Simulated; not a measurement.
# How long does CCSD(T) take for C2H3BO?

C2H3BO has 7 atoms, and is taken here as neutral and with spin multiplicity 1. A run at the CCSD(T)/def2-TZVPP level (166 basis functions) finished in 40 s, on 2 threads of an Arm Neoverse V1. Every run below took under a minute.

Neighbour distances: C–C 1.49 Å, B–C 1.36 to 1.41 Å, O–H 0.96 to 0.97 Å, C–H 1.08 Å. No bond of normal length joins C2HB and H2O, which come within 2.05 Å. Single points, computed with an electronic-structure code. Settings: def2-TZVPP (166 functions). Hardware for each run: 2 threads of an Arm Neoverse V1.
- PBE-D4: 1.9 s; energy −177.71581 hartree
- r²SCAN-D4: 3.9 s; energy −177.82826 hartree
- B3LYP-D4: 2.5 s; energy −177.94700 hartree
- PBE0-D4: 2.3 s; energy −177.71851 hartree, HOMO–LUMO gap 3.24 eV
- ωB97M-V: 8.0 s; energy −177.87004 hartree
- CCSD(T) (4 frozen orbitals): 40 s; energy −177.56901 hartree, correlation energy −0.70236 hartree

On like hardware and at like settings, r²SCAN-D4 took about 2.0 times as long as PBE-D4, ωB97M-V about 4.2 times and CCSD(T) about 21 times.

The CCSD(T) run was launched with `dft run in.yaml --threads 2 --pin off --events-out ev --progress --plain --max-ram 4352MiB`.

Each time is the wall time of a single run on a shared host, where other jobs can slow it. The times of the program are those of a development build of December 2026. Unless noted, its times include a search for a lower state from other starts. Results belong to these settings; their convergence is not shown here.
